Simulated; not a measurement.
# How long does RPA@PBE take for Ga4S6?

Ga4S6 has 10 atoms, and is taken here with a charge of +1 and with spin multiplicity 2. A run at the RPA@PBE/def2-SVP level (236 basis functions) needed 31 s, on 4 threads of an Arm Neoverse V2, building on an earlier run. Every run below took under five minutes.

Neighbour distances: Ga–Ga 2.90 to 3.04 Å, Ga–S 2.18 to 2.57 Å, S–S 2.13 Å. Single points, run with an electronic-structure code. Settings: unrestricted; no search from other starts. Each run used 4 threads of an Arm Neoverse V2.

| Method | Basis | Energy (hartree) | Correlation energy (hartree) | Wall time | Notes |
| --- | --- | --- | --- | --- | --- |
| LDA | def2-SVP (236 functions) | −10066.69903 | – | 6.5 s | started from an earlier run |
| PBE-D4 | def2-SVP (236 functions) | −10084.81769 | – | 12 s | started from an earlier run |
| r²SCAN-D4 | def2-SVP (236 functions) | −10086.79177 | – | 43 s | started from an earlier run |
| HF | STO-3G (126 functions) | −9963.16225 | – | 93 s |  |
| PBE0-D4 | def2-SVP (236 functions) | −10085.14746 | – | 34 s | started from an earlier run; also forces |
| r²SCAN0-D4 | def2-SVP (236 functions) | −10086.64826 | – | 49 s | started from an earlier run |
| MP2 | def2-SVP (236 functions) | −10078.10378 | −1.56115 | 26 s | 66 frozen orbitals; started from an earlier run |
| RPA@PBE | def2-SVP (236 functions) | −10078.73035 | −2.36996 | 31 s | 66 frozen orbitals; started from an earlier run |

No ratio to PBE-D4/def2-SVP is drawn for the higher levels, because of different settings or a start from an earlier run. ⟨S²⟩ of the unrestricted determinant reaches 3.65, against 0.75 for a pure spin state.

The RPA@PBE/def2-SVP run was launched with `dft run in.yaml --threads 4 --pin off --events-out ev --progress --plain --max-ram 6963MiB`.

Each time is the wall time of a single run on a host shared with other jobs, which makes it rough. The program was a development build of December 2026, and later builds may differ in speed. Results belong to these settings; their convergence is not shown here.
